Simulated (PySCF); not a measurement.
# Timings for C5H7BCl2O: ωB97X and HSE06

C5H7BCl2O (SMILES C#C[B-](Cl)(Cl)[O+]=C(C)C) has 16 atoms, and is taken here as neutral and with spin multiplicity 1. A run at the HSE06/ma-def2-SVP level (205 basis functions) needed 41 s in PySCF, on 1 thread of an Arm Neoverse V1. Every run below took under a minute.

Neighbour distances include: B–Cl 1.85 Å, C–O 1.24 Å, B–O 1.58 Å, C–C 1.22 to 1.48 Å. Single points, computed with PySCF 2.14.0 (with in-house routines). Settings: ma-def2-SVP (205 functions); density fitting. Each run used 1 thread of an Arm Neoverse V1.
- HSE06: 41 s; energy −1214.17952 hartree, HOMO–LUMO gap 3.89 eV, dipole 7.50 D
- ωB97X-D3(BJ): 19 s; energy −1214.91954 hartree, HOMO–LUMO gap 9.35 eV, dipole 7.65 D

No cost ratio is given, since the runs differ in settings.

Each time is the wall time of a single run on a host shared with other jobs, which makes it rough. The results hold for the settings shown, and need not be converged.
